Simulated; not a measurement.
How long does r²SCAN take for C6H4BrCl?

C6H4BrCl (SMILES C=C1C=CC(Br)=C1Cl) has 12 atoms, and is taken here as neutral and with spin multiplicity 1. A run at the r²SCAN-D4/def2-SVP level (154 basis functions) needed 2.5 s, on 4 threads of an Arm Neoverse V2. Every run below took under ten seconds.

Neighbour distances: C–Br 1.88 Å, C–Cl 1.70 Å, C–C 1.33 to 1.47 Å, C–H 1.07 to 1.08 Å. Single points, computed with an electronic-structure code. Each one ran with 4 threads of an Arm Neoverse V2.

Method     Basis                     Energy (hartree)  Wall time  Notes
r²SCAN-D4  def2-SVP (154 functions)  −3264.55204       2.5 s      no search from other starts
HF         STO-3G (61 functions)     −3225.91871       0.32 s

No ratio is drawn from the two times, since the runs differ in settings.

The r²SCAN-D4/def2-SVP run was launched with:
    dft run input.yaml --threads 4 --pin off --max-ram 7830MiB --events-out events.jsonl --progress --plain --runs-dir runs

Each time is the wall time of a single run on a shared host, where other jobs can slow it. The times of the program are those of a development build of December 2026. Unless noted, its times include a search for a lower state from other starts. The results hold for the settings shown, and need not be converged.
